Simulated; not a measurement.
# What LDA and CCSD(T) cost for C6H12O

C6H12O (SMILES CCCCCC=O) has 19 atoms, and is taken here as neutral and with spin multiplicity 1. A run at the CCSD(T)/def2-TZVPP level (385 basis functions) needed 20 s, on one NVIDIA H100 GPU and 2 threads of an AMD EPYC 7R13 (Zen 3).

Neighbour distances: C–O 1.20 Å, C–C 1.50 to 1.53 Å, C–H 1.09 to 1.12 Å. Single points, computed with an electronic-structure code. Hardware for each run: one NVIDIA H100 GPU and 2 threads of an AMD EPYC 7R13 (Zen 3).

| Method | Basis | Energy (hartree) | Correlation energy (hartree) | HOMO–LUMO gap (eV) | Dipole (D) | Wall time | Notes |
| --- | --- | --- | --- | --- | --- | --- | --- |
| LDA | def2-TZVPP (385 functions) | −308.42667 | – | 3.75 | – | 2.9 s |  |
| BLYP-D4 | def2-TZVPP (385 functions) | −311.08250 | – | 3.96 | – | 2.0 s |  |
| B97M-V | def2-TZVPP (385 functions) | −311.18796 | – | 4.73 | – | 3.1 s |  |
| r²SCAN-D4 | def2-TZVPP (385 functions) | −311.01822 | – | 4.45 | 2.95 | 3.3 s | also forces |
| HSE06-D4 | def2-TZVPP (385 functions) | −310.82105 | – | 5.89 | – | 2.9 s |  |
| PBE0-D4 | def2-TZVPP (385 functions) | −310.84022 | – | 6.69 | – | 2.0 s |  |
| r²SCANh-D4 | def2-TZVPP (385 functions) | −311.00555 | – | 5.49 | – | 3.1 s |  |
| PBE-QIDH | def2-TZVPP (385 functions) | −310.78688 | – | – | – | 2.6 s | 7 frozen orbitals |
| MP2 | def2-QZVPP (759 functions) | −310.53329 | −1.34359 | – | – | 5.5 s | 7 frozen orbitals |
| RPA@PBE | def2-TZVPP (385 functions) | −311.18285 | −2.07739 | – | – | 5.5 s | 7 frozen orbitals |
| CCSD(T) | def2-TZVPP (385 functions) | −310.55114 | −1.37589 | – | – | 20 s | 7 frozen orbitals |

No ratio to LDA/def2-TZVPP is drawn for the higher levels, because of different settings or a GPU on a shared host.

The CCSD(T)/def2-TZVPP run was launched with `dft run in.yaml --threads 2 --pin off --events-out ev --progress --plain --max-ram 20480MiB --backend cuda --devices 0, --max-vram 18GiB`.

Times are wall-clock times, each measured once on a host shared with other jobs, which makes it rough. Other jobs may have used the GPU too. The times of the program are those of a development build of December 2026. Unless noted, its times include a search for a lower state from other starts. Results belong to these settings; their convergence is not shown here.
